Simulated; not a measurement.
# CH7FSiSn: results and run times by method

CH7FSiSn (SMILES [CH3][SnH2][SiH2]F) has 11 atoms, and is taken here as neutral and with spin multiplicity 1. A run at the CCSD(T)/def2-TZVPP level (252 basis functions) finished in 3.8 min, on 4 threads of an Arm Neoverse V2. Every run below took under five minutes.

Neighbour distances include: Sn–Si 2.57 Å, Sn–C 2.14 Å, Si–F 1.61 Å, Sn–H 1.71 Å. Single points, run with an electronic-structure code. Settings: core potential. Hardware for each run: 4 threads of an Arm Neoverse V2.

| Method | Basis | Energy (hartree) | Correlation energy (hartree) | HOMO–LUMO gap (eV) | Dipole (D) | Wall time | Notes |
| --- | --- | --- | --- | --- | --- | --- | --- |
| PBE-D4 | def2-TZVPP (252 functions) | −645.75791 | – | 5.18 | 1.18 | 2.6 s | also forces |
| r²SCAN-D4 | def2-TZVPP (252 functions) | −646.05624 | – | 5.75 | 1.19 | 4.9 s | also forces |
| PBE0-D4 | def2-TZVPP (252 functions) | −645.80936 | – | 7.11 | – | 3.2 s |  |
| ωB97M-V | def2-TZVPP (252 functions) | −645.93524 | – | 10.76 | 1.20 | 12 s | also forces |
| ωB97X-V | def2-TZVPP (252 functions) | −645.96165 | – | 11.26 | – | 8.0 s |  |
| B2PLYP | def2-TZVPP (252 functions) | −645.64233 | – | – | – | 6.0 s | 11 frozen orbitals |
| MP2 | def2-QZVPP (476 functions) | −644.95340 | −1.14893 | – | – | 22 s | 11 frozen orbitals |
| CCSD(T) | def2-TZVPP (252 functions) | −644.74208 | −0.95556 | – | – | 3.8 min | 11 frozen orbitals |

With matching settings and hardware, r²SCAN-D4/def2-TZVPP took about 1.9 times as long as PBE-D4/def2-TZVPP, and ωB97M-V/def2-TZVPP about 4.4 times. No ratio to PBE-D4/def2-TZVPP is drawn for the other higher levels, since the runs differ in settings.

The CCSD(T)/def2-TZVPP run was launched with `dft run in.yaml --threads 4 --pin off --events-out ev --progress --plain --max-ram 10444MiB`.

Each time is the wall time of a single run on a host shared with other jobs, which makes it rough. The times of the program are those of a development build of December 2026. Unless noted, its times include a search for a lower state from other starts. The results hold for the settings shown, and need not be converged.
